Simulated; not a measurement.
# C7H12O2: results and run times by method

C7H12O2 (SMILES CCC(C(C)=O)C(C)=O) has 21 atoms, and is taken here as neutral and with spin multiplicity 3, which need not be its ground state. A run at the HSE06-D3(BJ)-ATM/def2-mTZVP level (217 basis functions) needed 35 s, on 5 threads of an AMD EPYC 7R13 (Zen 3). Every run below took under a minute.

Neighbour distances: C–O 1.21 Å, C–C 1.50 to 1.53 Å, C–H 1.09 Å. Single point with forces, computed with an electronic-structure code. Settings: 6-31G* (150 functions); unrestricted. RPBE took 18 s on 5 threads of an AMD EPYC 7R13 (Zen 3). Result: energy −424.30868 hartree, dipole 1.24 D.

Another geometry was used too. Neighbour distances: C–O 1.21 Å, C–C 1.45 to 1.54 Å, C–H 1.05 to 1.14 Å. The geometry need not be a minimum. Single point with forces, run with an electronic-structure code. Settings: def2-mTZVP (217 functions); unrestricted. HSE06-D3(BJ)-ATM took 35 s on 5 threads of an AMD EPYC 7R13 (Zen 3). Result: energy −423.90392 hartree, dipole 1.67 D.

A busy host probably lengthened the run of HSE06-D3(BJ)-ATM.

The HSE06-D3(BJ)-ATM/def2-mTZVP run was launched with `dft run in.yaml --threads 5 --pin off --events-out ev --progress --plain --max-ram 66560MiB --backend cpu`.

Times are wall-clock times, each measured once on a shared host, where other jobs can slow it. The times of the program are those of a development build of December 2026. Unless noted, its times include a search for a lower state from other starts. The results hold for the settings shown, and need not be converged.
